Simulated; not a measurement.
# How long does CCSD(T) take for CH6GaNOSi?

CH6GaNOSi (SMILES [NH2][GaH][SiH2]C=O) has 11 atoms, and is taken here as neutral and with spin multiplicity 1. A run at the CCSD(T)/def2-TZVPP level (267 basis functions) took 5.2 min, on 4 threads of an Arm Neoverse V2.

Neighbour distances include: Ga–Si 2.41 Å, Ga–N 1.81 Å, Si–C 1.93 Å, C–O 1.20 Å. Single points, run with an electronic-structure code. Each run used 4 threads of an Arm Neoverse V2.

| Method | Basis | Energy (hartree) | Correlation energy (hartree) | HOMO–LUMO gap (eV) | Dipole (D) | Wall time | Notes |
| --- | --- | --- | --- | --- | --- | --- | --- |
| PBE-D4 | def2-TZVPP (267 functions) | −2385.48395 | – | 2.65 | 3.31 | 2.8 s | also forces |
| r²SCAN-D4 | def2-TZVPP (267 functions) | −2385.98770 | – | 3.05 | 3.35 | 4.9 s | also forces |
| PBE0-D4 | def2-TZVPP (267 functions) | −2385.55159 | – | 4.97 | – | 3.8 s |  |
| ωB97M-V | def2-TZVPP (267 functions) | −2385.92051 | – | 9.10 | 3.32 | 16 s | also forces |
| ωB97X-V | def2-TZVPP (267 functions) | −2385.83481 | – | 9.36 | – | 9.5 s |  |
| B2PLYP | def2-TZVPP (267 functions) | −2385.50069 | – | – | – | 7.0 s | 17 frozen orbitals |
| MP2 | def2-QZVPP (510 functions) | −2384.24295 | −1.25420 | – | – | 34 s | 17 frozen orbitals |
| CCSD(T) | def2-TZVPP (267 functions) | −2383.95802 | −1.02679 | – | – | 5.2 min | 17 frozen orbitals |

At the same numerical settings on the same kind of machine, r²SCAN-D4/def2-TZVPP took about 1.7 times as long as PBE-D4/def2-TZVPP, and ωB97M-V/def2-TZVPP about 5.7 times. No ratio to PBE-D4/def2-TZVPP is drawn for the other higher levels, since the runs differ in settings.

The CCSD(T)/def2-TZVPP run was launched with `dft run in.yaml --threads 4 --pin off --events-out ev --progress --plain --max-ram 10444MiB`.

Times are wall-clock times, each measured once on a host shared with other jobs, which makes it rough. The program was a development build of December 2026, and later builds may differ in speed. Unless noted, its times include a search for a lower state from other starts. Results belong to these settings; their convergence is not shown here.
